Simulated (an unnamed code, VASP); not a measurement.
# How long does r²SCAN take for CsSrF3?

The system is a crystal of composition CsSrF3. A relaxation of cell and atoms at the r²SCAN+rVV10 level (10 atoms, 6×6×4 k mesh) needed 5.5 min in the unnamed code, on 4 threads of an AMD EPYC (Zen 3).

Starting cell: 10 atoms, space group Cmcm, edges of 6.559, 6.559 and 8.936 Å, angles of 90°, 90° and 146.9°, 21.02 Å³ per atom. Relaxation of cell and atoms, computed with the unnamed code. Settings: plane waves to 500 eV with PAW; a 6×6×4 k mesh; no spin polarisation. r²SCAN+rVV10 took 5.5 min on 4 threads of an AMD EPYC (Zen 3). Result: relaxed volume 20.92 Å³/atom, gap 7.22 eV.

The cell is the same as at the start above. Single point with forces and stress, run with VASP 6.6.1. Settings: plane waves to 600 eV with PAW (Cs_sv, F, Sr_sv); a 6×6×2 k mesh; no spin polarisation; PBEsol. Result: gap 6.40 eV, pressure 0.1 GPa, largest force 0.047 eV/Å.

The r²SCAN+rVV10 run was launched with `dft run input.yaml --threads 4 --pin off --max-ram 4608MiB --backend cpu --events-out ev --progress --plain --runs-dir out`.

Times are wall-clock times, each measured once on a host shared with other jobs, which makes it rough. The unnamed code was a development build of December 2026, and later builds may differ in speed. Gaps are read on the k mesh, which can miss the band edges. Results belong to these settings; their convergence is not shown here.
